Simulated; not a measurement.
# Al4Sn: results and run times by method

Al4Sn has 5 atoms, and is taken here with a charge of +1 and with spin multiplicity 2. A run at the PBE0-D4/def2-TZVP level (198 basis functions) finished in 17 s, on 4 threads of an Arm Neoverse V1, building on an earlier run.

Neighbour distances: Al–Sn 2.74 to 2.75 Å, Al–Al 2.57 Å. Single points, computed with an electronic-structure code. Settings: def2-TZVP (198 functions); unrestricted; no search from other starts; core potential; started from an earlier run. Hardware for each run: 4 threads of an Arm Neoverse V1.

| Method | Energy (hartree) | Wall time | Notes |
| --- | --- | --- | --- |
| PBE-D4 | −1183.26423 | 4.9 s | also forces |
| revPBE-D4 | −1183.64657 | 4.6 s |  |
| r²SCAN-D4 | −1183.74427 | 36 s |  |
| PBE0-D4 | −1183.33664 | 17 s |  |
| r²SCAN0-D4 | −1183.69021 | 47 s |  |

No ratio to PBE-D4 is drawn for r²SCAN-D4, PBE0-D4 or r²SCAN0-D4, since the runs differ in settings.

The PBE0-D4 run was launched with `dft run in.yaml --threads 4 --pin off --events-out ev --progress --plain --max-ram 4787MiB`.

Times are wall-clock times, each measured once on a shared host, where other jobs can slow it. The program was a development build of December 2026, and later builds may differ in speed. The results hold for the settings shown, and need not be converged.
